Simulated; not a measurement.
# Al48GeN47: results and run times by method

The system is a supercell of composition Al48GeN47 with a charge of +1 per cell. A run at the HSE06 level (96 atoms, 1×1×1 shifted k mesh) finished in 9.8 min, on 8 threads of an Arm Neoverse V1, building on an earlier run. Every run below took under ten minutes.

Cell: 96 atoms, edges of 10.842, 10.842 and 10.035 Å, angles of 90°, 90° and 120°, 10.64 Å³ per atom. Single points with forces, run with an electronic-structure code. Settings: a 1×1×1 shifted k mesh; spin-polarised; total moment held. Hardware for each run: 8 threads of an Arm Neoverse V1.
- PBE (plane waves to 420 eV with PAW (an earlier set); started from an earlier run): 17 s; gap 0.43 eV, largest force 0.013 eV/Å, net moment 2.00 μB
- r²SCAN (plane waves to 500 eV with PAW (an earlier set)): 64 s; gap 0.77 eV, largest force 0.124 eV/Å, net moment 2.00 μB
- HSE06 (plane waves to 420 eV with PAW (an earlier set); started from an earlier run; also populations, field gradients and analysis of states): 9.8 min; gap 1.31 eV, largest force 0.216 eV/Å, net moment 2.00 μB

No ratio to PBE is drawn for r²SCAN or HSE06, since the runs differ in settings. From PBE to HSE06 the gap goes from 0.43 to 1.31 eV.

The HSE06 run was launched with `dft run input.yaml --threads 8 --pin off --max-ram 19783MiB --backend cpu --events-out ev --progress --plain --runs-dir out`.

Each time is the wall time of a single run on a host shared with other jobs, which makes it rough. The times of the program are those of a development build of December 2026. With spin, its times can include a search for a lower state. Gaps lie between the cell's highest filled and lowest empty level on the k mesh. Results belong to these settings; their convergence is not shown here.
